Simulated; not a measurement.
# What PBE and B2PLYP cost for GeH4O2

GeH4O2 (SMILES OO.[GeH2]) has 7 atoms, and is taken here as neutral and with spin multiplicity 1. A run at the B2PLYP/def2-SVPD level (116 basis functions) needed 17 s, on 1 thread of an Intel Xeon at 2.5 GHz (Skylake/Cascade Lake). Every run below took under a minute.

Neighbour distances: O–O 1.41 Å, Ge–H 1.64 to 1.65 Å, O–H 0.97 to 0.98 Å. No bond of normal length joins GeH2 and H2O2, which come within 1.91 Å. Single points, computed with an electronic-structure code. Hardware for each run: 1 thread of an Intel Xeon at 2.5 GHz (Skylake/Cascade Lake).

| Method | Basis | Energy (hartree) | Wall time | Notes |
| --- | --- | --- | --- | --- |
| PBE-D3(BJ)-ATM | def2-TZVPD (170 functions) | −2229.31541 | 12 s |  |
| PBEsol-D4 | def2-TZVPD (170 functions) | −2227.30227 | 12 s |  |
| HF | def2-TZVPD (170 functions) | −2227.32899 | 7.0 s |  |
| PBE0-D4 | def2-TZVPD (170 functions) | −2229.35673 | 17 s |  |
| r²SCANh | def2-TZVPD (170 functions) | −2229.67181 | 18 s |  |
| B2PLYP | def2-SVPD (116 functions) | −2228.83929 | 17 s | 11 frozen orbitals |

No ratio to PBE-D3(BJ)-ATM/def2-TZVPD is drawn for PBE0-D4/def2-TZVPD, r²SCANh/def2-TZVPD or B2PLYP/def2-SVPD, because of different settings or possibly different loads on the hosts. A busy host probably lengthened the runs of PBE-D3(BJ)-ATM/def2-TZVPD, PBEsol-D4/def2-TZVPD and PBE0-D4/def2-TZVPD.

The B2PLYP/def2-SVPD run was launched with `dft run molecule.yaml --threads 1 --pin off --max-ram 2610MiB --events-out events.jsonl --progress --plain --runs-dir runs`.

Each time is the wall time of a single run on a host shared with other jobs, which makes it rough. The times of the program are those of a development build of December 2026. Unless noted, its times include a search for a lower state from other starts. Results belong to these settings; their convergence is not shown here.
